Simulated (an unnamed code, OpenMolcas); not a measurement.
# How long does CCSD(T) take for CH3BeBr?

CH3BeBr has 6 atoms, and is taken here as neutral and with spin multiplicity 1. A run at the CCSD(T)/def2-TZVPP level (140 basis functions) finished in 10 s in the unnamed code, on 4 threads of an Arm Neoverse V1, building on an earlier run.

Neighbour distances: Be–Br 1.97 Å, Be–C 1.67 Å, C–H 1.09 to 1.10 Å. Single points, computed with the unnamed code. Settings: no search from other starts; started from an earlier run. Hardware for each run: 4 threads of an Arm Neoverse V1.

| Method | Basis | Energy (hartree) | Correlation energy (hartree) | HOMO–LUMO gap (eV) | Wall time | Notes |
| --- | --- | --- | --- | --- | --- | --- |
| LDA | def2-TZVP (116 functions) | −2624.73862 | – | 6.57 | 0.40 s |  |
| revPBE-D4 | def2-TZVP (116 functions) | −2628.67045 | – | 6.67 | 0.65 s |  |
| r²SCAN-D4 | def2-TZVP (116 functions) | −2628.85004 | – | 7.42 | 1.4 s |  |
| HSE06-D4 | def2-TZVP (116 functions) | −2628.52729 | – | 7.84 | 0.90 s |  |
| r²SCANh-D4 | def2-TZVP (116 functions) | −2628.84876 | – | 8.14 | 1.4 s |  |
| ωB97M-V | def2-TZVP (116 functions) | −2628.72318 | – | 11.62 | 2.7 s |  |
| PBE-QIDH | def2-TZVP (116 functions) | −2628.21264 | – | – | 1.3 s | 10 frozen orbitals |
| MP2 | def2-TZVP (116 functions) | −2627.27713 | −0.51301 | – | 0.50 s | 10 frozen orbitals |
| RPA@PBE | def2-TZVP (116 functions) | −2627.56811 | −0.83037 | – | 1.1 s | 10 frozen orbitals |
| CCSD(T) | def2-TZVPP (140 functions) | −2627.33124 | −0.56592 | – | 10 s | 10 frozen orbitals |

No ratio to LDA/def2-TZVP is drawn for the higher levels, because of different settings or a start from an earlier run.

Another geometry was used too. Neighbour distances: Be–Br 1.95 Å, Be–C 1.72 Å, C–H 1.09 Å. Single points, run with OpenMolcas 26.06. Each run used 1 thread of an Arm Neoverse V1.

| Method | Basis | Energy (hartree) | Correlation energy (hartree) | HOMO–LUMO gap (eV) | Dipole (D) | Notes |
| --- | --- | --- | --- | --- | --- | --- |
| r²SCAN | pcseg-2 (130 functions) | −2628.89060 | – | 7.47 | 1.04 | also forces |
| HF | def2-SVP (70 functions) | −2626.38581 | – | 14.10 | 1.15 | also forces |
| PBE0 | def2-SVP (70 functions) | −2628.15013 | – | 8.70 | 0.96 | also forces |
| MP2 | cc-pVDZ (70 functions) | −2627.03692 | −0.31410 | – | – | 10 frozen orbitals |

The CCSD(T)/def2-TZVPP run was launched with `dft run in.yaml --threads 4 --pin off --events-out ev --progress --plain --max-ram 3916MiB`.

Each time is the wall time of a single run on a shared host, where other jobs can slow it. The unnamed code was a development build of December 2026, and later builds may differ in speed. Results belong to these settings; their convergence is not shown here.
